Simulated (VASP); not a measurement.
# Si11C12Te: results and run times by method

The system is a supercell of composition Si11C12Te with a charge of +2 per cell. A run at the HSE06 level (24 atoms, 1×1×1 shifted k mesh) needed 1.7 min in VASP, with 1 MPI rank on an AMD EPYC 9R45 (Zen 5). Every run below took under five minutes.

Cell: 24 atoms, edges of 6.162, 6.162 and 9.242 Å, angles of 60°, 10.34 Å³ per atom. Single points with forces and stress, run with VASP 6.6.1. Settings: a 1×1×1 shifted k mesh; no spin polarisation; symmetry off. Each run used 1 MPI rank on an AMD EPYC 9R45 (Zen 5).

| Method | Basis | Largest force (eV/Å) | Wall time | Notes |
| --- | --- | --- | --- | --- |
| PBEsol | PAW (C, Si, Te), 520 eV | 0.066 | 23 s |  |
| r²SCAN | PAW (C, Si, Te), 580 eV | 0.117 | 1.7 min |  |
| HSE06 | PAW (C, Si, Te), 520 eV | 0.207 | 1.7 min | PRECFOCK = Fast |

On like hardware and at like settings, HSE06 took about 4.4 times as long as PBEsol. No ratio to PBEsol is drawn for r²SCAN, since the runs differ in settings. The times of r²SCAN and HSE06 include a first step with PBE, which took 25 s and 22 s.

Each step of the HSE06 run was launched with `mpirun -np 1 vasp_std > vasp.out`.

Each time is the wall time of a single run on a shared host, where other jobs can slow it. The 1×1×1 mesh is coarse, and a denser one would cost more. Results belong to these settings; their convergence is not shown here.
